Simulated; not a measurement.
# How long does r²SCAN take for WZn3?

The system is a crystal of composition WZn3. A relaxation of cell and atoms at the r²SCAN level (4 atoms, 12×12×12 k mesh) needed 2.6 min, on 1 thread of an Arm Neoverse N1. Every run below took under five minutes.

Starting cell: 4 atoms, space group Pm-3m, edges of 3.847 Å, angles of 90°, 14.23 Å³ per atom. Relaxations of cell and atoms, computed with an electronic-structure code. Settings: a 12×12×12 k mesh; no spin polarisation.
- PBE (plane waves to 420 eV with PAW): 19 s on 1 thread of an Intel Xeon 6975P-C (Granite Rapids); relaxed volume 14.38 Å³/atom, no gap
- r²SCAN (plane waves to 500 eV with PAW): 2.6 min on 1 thread of an Arm Neoverse N1; relaxed volume 13.95 Å³/atom, no gap

No cost ratio is given, since the runs differ in hardware and settings.

The r²SCAN run was launched with `dft run input.yaml --threads 1 --pin off --max-ram 2560MiB --backend cpu --events-out ev --progress --plain --runs-dir out`.

Times are wall-clock times, each measured once on a host shared with other jobs, which makes it rough. The program was a development build of December 2026, and later builds may differ in speed. The results hold for the settings shown, and need not be converged.
